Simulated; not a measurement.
# Timings for GaNH3F3: PBE, HSE06 and more

The system is a crystal of composition GaNH3F3. A run at the HSE06 level (16 atoms, 4×4×4 k mesh) finished in 3.2 min, on one NVIDIA H100 GPU and 1 thread of an AMD EPYC 7R13 (Zen 3). Every run below took under five minutes.

Cell: 16 atoms, space group Aem2, edges of 5.415, 5.497 and 5.497 Å, angles of 59.2°, 90° and 90°, 8.78 Å³ per atom. Single points with forces, stress and bands on a path, computed with an electronic-structure code. Settings: no spin polarisation. Hardware for each run: one NVIDIA H100 GPU and 1 thread of an AMD EPYC 7R13 (Zen 3).

| Method | Basis | k mesh | Gap (eV) | Pressure (GPa) | Largest force (eV/Å) | Wall time | Notes |
| --- | --- | --- | --- | --- | --- | --- | --- |
| PBE | PAW, 420 eV | 6×6×6 | 5.68 | 6.6 | 0.421 | 80 s | also fields on a grid |
| r²SCAN | PAW, 500 eV | 6×6×6 | 6.40 | 0.9 | 0.058 | 42 s |  |
| HSE06 | PAW, 420 eV | 4×4×4 | 7.68 | 2.0 | 0.144 | 3.2 min |  |
| PBE0 | PAW, 420 eV | 4×4×4 | 8.44 | 1.9 | 0.141 | 2.5 min | also fields on a grid |

No ratio to PBE is drawn for r²SCAN, HSE06 or PBE0, since the runs differ in settings.

Starting cell: 16 atoms, space group Aem2, edges of 5.526, 5.591 and 5.591 Å, angles of 59.1°, 90° and 90°, 9.26 Å³ per atom. Relaxation of cell and atoms, computed with an electronic-structure code. Further output: fields on a grid. Settings: plane waves to 500 eV with PAW; a 4×6×6 k mesh; no spin polarisation. r²SCAN+rVV10 took 2.4 min on one NVIDIA H100 GPU and 1 thread of an AMD EPYC 7R13 (Zen 3). Result: relaxed volume 8.78 Å³/atom, gap 6.35 eV.

Times are wall-clock times, each measured once on a shared host, where other jobs can slow it. Other jobs may have used the GPU too. The times of the program are those of a development build of December 2026. Gaps are read on the k mesh, which can miss the band edges. Results belong to these settings; their convergence is not shown here.
